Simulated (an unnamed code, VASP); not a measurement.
# Cd5Zn7Se7S5 at 2 levels of theory: results, times and hardware

The system is an interface cell of composition Cd5Zn7Se7S5. A run at the HSE06 level (24 atoms, 4×4×1 k mesh) took 95 s in the unnamed code, on one NVIDIA H100 GPU and 4 threads of an AMD EPYC 7R13 (Zen 3).

Cell: 24 atoms, edges of 4.119, 4.119 and 33.436 Å, angles of 90°. Single point with forces, populations and analysis of states, computed with the unnamed code. Settings: plane waves to 420 eV with PAW; a 4×4×1 k mesh; no spin polarisation. HSE06 took 95 s on one NVIDIA H100 GPU and 4 threads of an AMD EPYC 7R13 (Zen 3). Result: gap 2.04 eV, largest force 0.048 eV/Å.

The cell is the same as above. Single point with forces, stress and fields on a grid, computed with VASP 6.6.1. Settings: plane waves to 400 eV with PAW (Cd, S, Se, Zn); a 6×6×1 k mesh; no spin polarisation; PBEsol. Result: gap 0.94 eV, largest force 0.030 eV/Å.

The HSE06 run was launched with `dft run in.yaml --threads 4 --pin off --max-ram 42750MiB --runs-dir r --events-out ev --progress --plain --backend cuda --devices 0, --max-vram 37GiB`.

Times are wall-clock times, each measured once on a host shared with other jobs, which makes it rough. Other jobs may have used the GPU too. The unnamed code was a development build of December 2026, and later builds may differ in speed. Gaps lie between the cell's highest filled and lowest empty level on the k mesh. Results belong to these settings; their convergence is not shown here.
